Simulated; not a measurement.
# What PBE and CCSD(T) cost for Li4H4O4

Li4H4O4 has 12 atoms, and is taken here as neutral and with spin multiplicity 1. A run at the CCSD(T)/def2-SVP level (112 basis functions) finished in 9.0 s, on 4 threads of an Arm Neoverse V2, building on an earlier run.

Neighbour distances: Li–O 1.89 Å, Li–Li 2.46 Å, O–H 0.97 Å. Single points, computed with an electronic-structure code. Settings: no search from other starts; started from an earlier run. Each one ran with 4 threads of an Arm Neoverse V2.

| Method | Basis | Energy (hartree) | Correlation energy (hartree) | HOMO–LUMO gap (eV) | Wall time | Notes |
| --- | --- | --- | --- | --- | --- | --- |
| LDA | def2-TZVP (204 functions) | −331.21538 | – | 4.82 | 0.95 s |  |
| PBE-D4 | def2-TZVP (204 functions) | −333.50929 | – | 4.63 | 1.9 s | also forces |
| B97M-V | def2-TZVP (204 functions) | −333.91846 | – | 5.09 | 7.0 s |  |
| r²SCAN-D4 | def2-TZVP (204 functions) | −333.75596 | – | 5.50 | 2.9 s |  |
| PBE0-D4 | def2-TZVP (204 functions) | −333.51925 | – | 6.83 | 2.0 s |  |
| r²SCAN0-D4 | def2-TZVP (204 functions) | −333.70464 | – | 7.41 | 3.3 s |  |
| MP2 | def2-TZVP (204 functions) | −333.27453 | −1.18434 | – | 1.5 s | 4 frozen orbitals |
| CCSD(T) | def2-SVP (112 functions) | −332.59686 | −0.88026 | – | 9.0 s | 4 frozen orbitals |

No ratio to PBE-D4/def2-TZVP is drawn for the higher levels, since the runs differ in settings.

The CCSD(T)/def2-SVP run was launched with `dft run in.yaml --threads 4 --pin off --events-out ev --progress --plain --max-ram 4787MiB`.

Times are wall-clock times, each measured once on a shared host, where other jobs can slow it. The program was a development build of December 2026, and later builds may differ in speed. Results belong to these settings; their convergence is not shown here.
